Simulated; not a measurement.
# B2H2S2O at 11 levels of theory: results, times and hardware

B2H2S2O has 7 atoms, and is taken here as neutral and with spin multiplicity 1. A run at the CCSD(T)/def2-TZVPP level (205 basis functions) took 76 s, on 2 threads of an Arm Neoverse V2. Every run below took under five minutes.

Neighbour distances include: B–S 1.78 to 1.84 Å, B–O 1.39 Å, B–B 1.96 Å, S–H 1.35 Å. Single points, run with an electronic-structure code. Each one ran with 2 threads of an Arm Neoverse V2.

| Method | Basis | Energy (hartree) | Correlation energy (hartree) | HOMO–LUMO gap (eV) | Dipole (D) | Wall time | Notes |
| --- | --- | --- | --- | --- | --- | --- | --- |
| LDA | def2-TZVPP (205 functions) | −918.90406 | – | 4.32 | – | 1.4 s |  |
| revPBE-D4 | def2-TZVPP (205 functions) | −922.56855 | – | 4.51 | – | 2.4 s |  |
| B97M-V | def2-TZVPP (205 functions) | −922.53529 | – | 5.21 | – | 11 s |  |
| r²SCAN-D4 | def2-TZVPP (205 functions) | −922.61290 | – | 5.08 | 0.99 | 6.5 s | also forces |
| HSE06-D4 | def2-TZVPP (205 functions) | −922.29051 | – | 5.82 | – | 3.7 s |  |
| LC-ωPBE | def2-TZVPP (205 functions) | −922.40785 | – | 11.51 | – | 3.1 s |  |
| PBE0-D4 | def2-TZVPP (205 functions) | −922.31215 | – | 6.60 | – | 3.5 s |  |
| PBE-QIDH | def2-TZVPP (205 functions) | −922.11647 | – | – | – | 6.0 s | 13 frozen orbitals |
| MP2 | def2-QZVPP (371 functions) | −921.53644 | −0.82551 | – | – | 18 s | 13 frozen orbitals |
| RPA@PBE | def2-TZVPP (205 functions) | −921.87102 | −1.24782 | – | – | 5.5 s | 13 frozen orbitals |
| CCSD(T) | def2-TZVPP (205 functions) | −921.52242 | −0.83909 | – | – | 76 s | 13 frozen orbitals |

At the same numerical settings on the same kind of machine, PBE-QIDH/def2-TZVPP took about 4.1 times as long as LDA/def2-TZVPP, RPA@PBE/def2-TZVPP about 3.8 times and CCSD(T)/def2-TZVPP about 52 times. No ratio to LDA/def2-TZVPP is drawn for r²SCAN-D4/def2-TZVPP or MP2/def2-QZVPP, since the runs differ in settings.

The CCSD(T)/def2-TZVPP run was launched with `dft run in.yaml --threads 2 --pin off --events-out ev --progress --plain --max-ram 4352MiB`.

Times are wall-clock times, each measured once on a host shared with other jobs, which makes it rough. The program was a development build of December 2026, and later builds may differ in speed. Unless noted, its times include a search for a lower state from other starts. Results belong to these settings; their convergence is not shown here.
